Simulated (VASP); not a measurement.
# How long does r²SCAN take for Be2GeO4?

The system is a periodic cell of composition Be2GeO4. A run at the r²SCAN level (42 atoms, 3×3×3 k mesh) took 9.2 min in VASP, with 4 MPI ranks on an AMD EPYC 9R45 (Zen 5). Every run below took under ten minutes.

Cell: 42 atoms, space group R-3, edges of 7.887 Å, angles of 108°, 9.45 Å³ per atom. Single points with forces, stress and field gradients, computed with VASP 6.6.1. Settings: a 3×3×3 k mesh; no spin polarisation.

| Method | Basis | Gap (eV) | Pressure (GPa) | Largest force (eV/Å) | Wall time | Hardware |
| --- | --- | --- | --- | --- | --- | --- |
| PBE | PAW (Be, Ge_d, O), 520 eV | 4.25 | 5.5 | 0.339 | 3.9 min | 1 × NVIDIA H100 + 1 MPI rank, AMD EPYC 7R13 (Zen 3) |
| r²SCAN | PAW (Be, Ge_d, O), 580 eV | 4.87 | 0.2 | 0.068 | 9.2 min | 4 MPI ranks, AMD EPYC 9R45 (Zen 5) |

No cost ratio is given, since the runs differ in hardware and settings. The time of r²SCAN includes a first step with PBE, which took 2.6 min.

Each step of the r²SCAN run was launched with `mpirun -np 4 vasp_std > vasp.out`.

Times are wall-clock times, each measured once on a shared host, where other jobs can slow it. Other jobs may have used the GPU too. Gaps are read on the k mesh, which can miss the band edges. Results belong to these settings; their convergence is not shown here.
